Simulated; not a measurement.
# Timings for CuO: PBE, r²SCAN and more

The system is a crystal of composition CuO. A relaxation of cell and atoms at the r²SCAN level (4 atoms, 9×9×5 k mesh) took 41 s, on 2 threads of an Arm Neoverse V2. Every run below took under a minute.

Starting cell: 4 atoms, space group P6_3mc, edges of 3.288, 3.288 and 5.385 Å, angles of 90°, 90° and 120°, 12.60 Å³ per atom. Relaxations of cell and atoms, computed with an electronic-structure code. Settings: a 9×9×5 k mesh; no spin polarisation. Each run used 2 threads of an Arm Neoverse V2.

| Method | Basis | Relaxed volume (Å³/atom) | Gap (eV) | Wall time |
| --- | --- | --- | --- | --- |
| LDA | PAW, 420 eV | 10.53 | none | 23 s |
| PBE | PAW, 420 eV | 11.55 | none | 24 s |
| r²SCAN | PAW, 500 eV | 11.08 | none | 41 s |

No ratio to PBE is drawn for r²SCAN, since the runs differ in settings.

The r²SCAN run was launched with `dft run input.yaml --threads 2 --pin off --max-ram 5632MiB --backend cpu --events-out ev --progress --plain --runs-dir out`.

Times are wall-clock times, each measured once on a host shared with other jobs, which makes it rough. The program was a development build of December 2026, and later builds may differ in speed. The results hold for the settings shown, and need not be converged.
